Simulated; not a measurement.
# MgIn63P63 at 2 levels of theory: results, times and hardware

The system is a supercell of composition MgIn63P63 with a charge of +2 per cell. A run at the HSE06 level (127 atoms, 1×1×1 shifted k mesh) needed 3.9 min, on one NVIDIA H100 GPU and 4 threads of an AMD EPYC 7R13 (Zen 3). Every run below took under five minutes.

Cell: 127 atoms, edges of 16.711 Å, angles of 60°, 25.98 Å³ per atom. Single points with forces, computed with an electronic-structure code. Settings: a 1×1×1 shifted k mesh; no spin polarisation. Each one ran with one NVIDIA H100 GPU and 4 threads of an AMD EPYC 7R13 (Zen 3).

| Method | Basis | Gap (eV) | Largest force (eV/Å) | Wall time |
| --- | --- | --- | --- | --- |
| r²SCAN | PAW (an earlier set), 500 eV | none | 0.105 | 9.1 s |
| HSE06 | PAW (an earlier set), 420 eV | – | 0.189 | 3.9 min |

No cost ratio is given, since the runs differ in settings. At one k point in this cell, the results of HSE06 may be off.

Each time is the wall time of a single run on a shared host, where other jobs can slow it. Other jobs may have used the GPU too. The program was a development build of December 2026, and later builds may differ in speed. The 1×1×1 mesh is coarse, and a denser one would cost more. The results hold for the settings shown, and need not be converged.
